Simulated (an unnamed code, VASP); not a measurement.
Timings for InGa3N4: r²SCAN

The system is a crystal of composition InGa3N4. A relaxation of cell and atoms at the r²SCAN+rVV10 level (8 atoms, 6×6×6 k mesh) needed 33 min in VASP, with 1 MPI rank on an AMD EPYC (Zen 5).

Starting cell: 8 atoms, space group I-43m, edges of 4.847 Å, angles of 109.5°, 10.95 Å³ per atom. Relaxation of cell and atoms, computed with VASP 6.6.1. Settings: plane waves to 660 eV with PAW (Ga_d, In_d, N); a 6×6×6 k mesh; no spin polarisation. r²SCAN+rVV10 took 33 min with 1 MPI rank on an AMD EPYC (Zen 5). Result: relaxed volume 10.94 Å³/atom, no gap.

The time of r²SCAN+rVV10 includes a first relaxation with PBE, which took 7.6 min.

Starting cell: 8 atoms, space group P1, edges of 4.871, 4.863 and 4.798 Å, angles of 109.4°, 109.1° and 110.8°, 10.82 Å³ per atom. Relaxation of cell and atoms, run with the unnamed code. Settings: plane waves to 420 eV with PAW; a 4×4×4 k mesh; no spin polarisation; PBEsol. Result: relaxed volume 13.78 Å³/atom, gap 1.13 eV.

Each step of the r²SCAN+rVV10 run was launched with:
    mpirun -np 1 vasp_std > vasp.out

Each time is the wall time of a single run on a host shared with other jobs, which makes it rough. The unnamed code was a development build of December 2026. Gaps are read on the k mesh, which can miss the band edges. Results belong to these settings; their convergence is not shown here.
